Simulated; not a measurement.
# Timings for BeO: PBE, CCSD(T) and more

BeO has 2 atoms, and is taken here as neutral and with spin multiplicity 1. A run at the CCSD(T)/def2-QZVPP level (93 basis functions) needed 4.5 s, on 1 thread of an Arm Neoverse V2. Every run below took under a minute.

Neighbour distances: Be–O 1.47 Å. Single points, run with an electronic-structure code. Settings: def2-QZVPP (93 functions). Hardware for each run: 1 thread of an Arm Neoverse V2.

| Method | Energy (hartree) | Correlation energy (hartree) | Wall time | Notes |
| --- | --- | --- | --- | --- |
| BLYP | −89.93119 | – | 9.0 s | unrestricted |
| PBE | −89.82559 | – | 8.5 s | unrestricted |
| B97M-V | −89.92005 | – | 21 s | unrestricted |
| r²SCAN | −89.87837 | – | 18 s | unrestricted |
| HF | −89.49336 | – | 2.8 s | unrestricted |
| B3LYP | −89.93416 | – | 2.7 s | unrestricted |
| PBE0 | −89.81131 | – | 2.6 s | unrestricted |
| ωB97M-V | −89.89782 | – | 5.5 s | unrestricted |
| B2PLYP | −89.84852 | – | 8.5 s | 2 frozen orbitals; unrestricted |
| CCSD(T) | −89.76331 | −0.33602 | 4.5 s | 2 frozen orbitals |

No ratio to PBE is drawn for the higher levels, because of different settings or searches for a lower state. ⟨S²⟩ of the unrestricted determinant reaches 1.01, against 0.00 for a pure spin state. The T1 diagnostic reaches 0.049, so coupled cluster is less dependable here than usual.

The CCSD(T) run was launched with `dft run in.yaml --threads 1 --pin off --events-out ev --progress --plain --max-ram 2393MiB`.

Each time is the wall time of a single run on a host shared with other jobs, which makes it rough. The program was a development build of December 2026, and later builds may differ in speed. Unless noted, its times include a search for a lower state from other starts. Results belong to these settings; their convergence is not shown here.
